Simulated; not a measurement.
# Timings for Si12N15S: PBE, HSE06 and more

The system is a supercell of composition Si12N15S with a charge of +1 per cell. A run at the HSE06 level (28 atoms, 1×1×1 shifted k mesh) needed 4.8 s, on 8 threads of an Intel Xeon 6975P-C (Granite Rapids), building on an earlier run. Every run below took under ten seconds.

Cell: 28 atoms, edges of 7.663, 7.663 and 5.852 Å, angles of 90°, 90° and 120°, 10.63 Å³ per atom. Single points with forces, computed with an electronic-structure code. Settings: a 1×1×1 shifted k mesh; no spin polarisation. Each run used 8 threads of an Intel Xeon 6975P-C (Granite Rapids).
- PBE (plane waves to 550 eV with PAW (an earlier set)): 1.2 s; gap 4.84 eV, largest force 0.014 eV/Å
- r²SCAN (plane waves to 500 eV with PAW (an earlier set)): 1.6 s; gap 5.39 eV, largest force 0.253 eV/Å
- HSE06 (plane waves to 420 eV with PAW (an earlier set); started from an earlier run; also populations and analysis of states): 4.8 s; gap 6.29 eV, largest force 0.254 eV/Å

No ratio to PBE is drawn for r²SCAN or HSE06, since the runs differ in settings.

The HSE06 run was launched with `dft run input.yaml --threads 8 --pin off --max-ram 19783MiB --backend cpu --events-out ev --progress --plain --runs-dir out`.

Each time is the wall time of a single run on a shared host, where other jobs can slow it. The program was a development build of December 2026, and later builds may differ in speed. Gaps lie between the cell's highest filled and lowest empty level on the k mesh. The 1×1×1 mesh is coarse, and a denser one would cost more. The results hold for the settings shown, and need not be converged.
